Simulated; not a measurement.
# HfI3F: results and run times by method

HfI3F has 5 atoms, and is taken here as neutral and with spin multiplicity 3, which need not be its ground state. A run at the CCSD(T)/def2-SVP level (124 basis functions) took 6.6 min, on 2 threads of an Arm Neoverse V1.

Neighbour distances: Hf–I 2.70 to 2.88 Å, I–I 3.20 Å, Hf–F 1.89 Å. Single points, computed with an electronic-structure code. Settings: unrestricted; core potential. Each run used 2 threads of an Arm Neoverse V1.

| Method | Basis | Energy (hartree) | Correlation energy (hartree) | Wall time | Notes |
| --- | --- | --- | --- | --- | --- |
| MP2 | def2-TZVPP (237 functions) | −1039.19923 | −2.02916 | 60 s | 13 frozen orbitals |
| CCSD(T) | def2-SVP (124 functions) | −1037.76842 | −0.77374 | 6.6 min | 13 frozen orbitals |

No cost ratio is given, since the runs differ in settings.

The CCSD(T)/def2-SVP run was launched with `dft run input.yaml --threads 2 --pin off --max-ram 5220MiB --events-out events.jsonl --progress --plain --runs-dir runs`.

Times are wall-clock times, each measured once on a host shared with other jobs, which makes it rough. The times of the program are those of a development build of December 2026. Unless noted, its times include a search for a lower state from other starts. Results belong to these settings; their convergence is not shown here.
